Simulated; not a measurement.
# C2H5CaClSi at 2 levels of theory: results, times and hardware

C2H5CaClSi (SMILES C=C[SiH2][Ca][Cl]) has 10 atoms, and is taken here as neutral and with spin multiplicity 1. A run at the r²SCAN-D4/def2-SVP level (113 basis functions) needed 2.1 s, on 2 threads of an Arm Neoverse V2.

Neighbour distances include: Ca–Cl 2.38 Å, Ca–Si 2.70 Å, Si–C 1.90 Å, C–C 1.32 Å. Single points, run with an electronic-structure code. Each one ran with 2 threads of an Arm Neoverse V2.

| Method | Basis | Energy (hartree) | Wall time | Notes |
| --- | --- | --- | --- | --- |
| r²SCAN-D4 | def2-SVP (113 functions) | −1506.02601 | 2.1 s | no search from other starts |
| HF | STO-3G (46 functions) | −1487.88262 | 0.20 s |  |

No ratio is drawn from the two times, since the runs differ in settings.

The r²SCAN-D4/def2-SVP run was launched with `dft run input.yaml --threads 2 --pin off --max-ram 4350MiB --events-out events.jsonl --progress --plain --runs-dir runs`.

Times are wall-clock times, each measured once on a host shared with other jobs, which makes it rough. The program was a development build of December 2026, and later builds may differ in speed. Unless noted, its times include a search for a lower state from other starts. Results belong to these settings; their convergence is not shown here.
